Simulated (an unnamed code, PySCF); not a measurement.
# C4H6Cl2Ge: results and run times by method

C4H6Cl2Ge (SMILES ClC=[C]1[GeH2][CH2]C1Cl) has 13 atoms, and is taken here as neutral and with spin multiplicity 1.

Neighbour distances include: Ge–C 1.97 to 2.00 Å, C–Cl 1.73 to 1.79 Å, C–C 1.32 to 1.53 Å, Ge–H 1.50 to 1.51 Å. Single points, computed with the unnamed code. Each one ran with 4 threads of an Arm Neoverse V2.
- r²SCAN-D4 (def2-SVP, 154 functions; no search from other starts): 2.0 s; energy −3152.56741 hartree
- HF (STO-3G, 62 functions): 0.30 s; energy −3114.00161 hartree

No cost ratio is given, since the runs differ in settings.

Another geometry was used too. Neighbour distances include: Ge–C 1.96 to 2.00 Å, C–Cl 1.72 to 1.79 Å, C–C 1.32 to 1.53 Å, Ge–H 1.50 to 1.51 Å. NMR calculation with field gradients, run with PySCF 2.14.0 (with in-house routines). Settings: pcSseg-1 (187 functions); density fitting; PBE0. Result: mean C shielding 88.9 ppm, mean H shielding 27.35 ppm, HOMO–LUMO gap 6.43 eV.

The r²SCAN-D4/def2-SVP run was launched with `dft run input.yaml --threads 4 --pin off --max-ram 7830MiB --events-out events.jsonl --progress --plain --runs-dir runs`.

Times are wall-clock times, each measured once on a shared host, where other jobs can slow it. The times of the unnamed code are those of a development build of December 2026. Unless noted, its times include a search for a lower state from other starts. The results hold for the settings shown, and need not be converged.
